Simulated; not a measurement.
Hf2H8O8: results and run times by method

Hf2H8O8 has 18 atoms, and is taken here as neutral and with spin multiplicity 1. A run at the CCSD(T)/def2-TZVPP level needed 70 s, on one NVIDIA H100 GPU and 4 threads of an AMD EPYC 7R13 (Zen 3).

Neighbour distances: Hf–Hf 3.62 Å, Hf–O 1.93 to 2.19 Å, O–H 0.95 to 0.96 Å. The geometry comes from a search for a transition state. Single points, run with an electronic-structure code. Settings: def2-TZVPP; core potential. Each run used one NVIDIA H100 GPU and 4 threads of an AMD EPYC 7R13 (Zen 3).

Method     Energy (hartree)  Dipole (D)  Wall time  Notes
PBE-D4     −702.95215        0.37        6.3 s      also forces
r²SCAN-D4  −703.30668        0.38        8.0 s      also forces
B3LYP-D4   −703.60098        0.37        7.4 s      also forces
PBE0-D4    −702.87435        0.37        6.3 s      also forces
ωB97M-V    −703.21615        0.36        7.4 s      also forces
PBE-QIDH   −702.64131        –           6.9 s
MP2        −702.02642        –           9.1 s
CCSD(T)    −702.11996        –           70 s

No ratio to PBE-D4 is drawn for the higher levels, because of different settings or a GPU on a shared host.

Each time is the wall time of a single run on a host shared with other jobs, which makes it rough. Other jobs may have used the GPU too. The program was a development build of December 2026, and later builds may differ in speed. Unless noted, its times include a search for a lower state from other starts. Results belong to these settings; their convergence is not shown here.
